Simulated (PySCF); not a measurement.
# The cost of calculations on C6H14OSi

C6H14OSi (SMILES CC(=O)[SiH2]C(C)(C)C) has 22 atoms, and is taken here as neutral and with spin multiplicity 1. An NMR calculation at the B3LYP/pcSseg-1 level (213 basis functions) took 77 s in PySCF, on 1 thread of an Arm Neoverse N1. Every run below took under five minutes.

Neighbour distances include: Si–C 1.90 to 1.95 Å, C–O 1.21 Å, C–C 1.51 to 1.53 Å, Si–H 1.50 Å. NMR calculations, computed with PySCF 2.14.0 (with in-house routines). Settings: pcSseg-1 (213 functions); density fitting. Each one ran with 1 thread of an Arm Neoverse N1.

| Method | Mean C shielding (ppm) | Mean H shielding (ppm) | HOMO–LUMO gap (eV) | Wall time | Notes |
| --- | --- | --- | --- | --- | --- |
| B3LYP | 114.5 | 29.62 | 5.25 | 77 s |  |
| PBE0 | 119.7 | 29.44 | 5.74 | 79 s | continuum solvent, chloroform |

No ratio is drawn from the two times, since the runs differ in settings.

Each time is the wall time of a single run on a shared host, where other jobs can slow it. The results hold for the settings shown, and need not be converged.
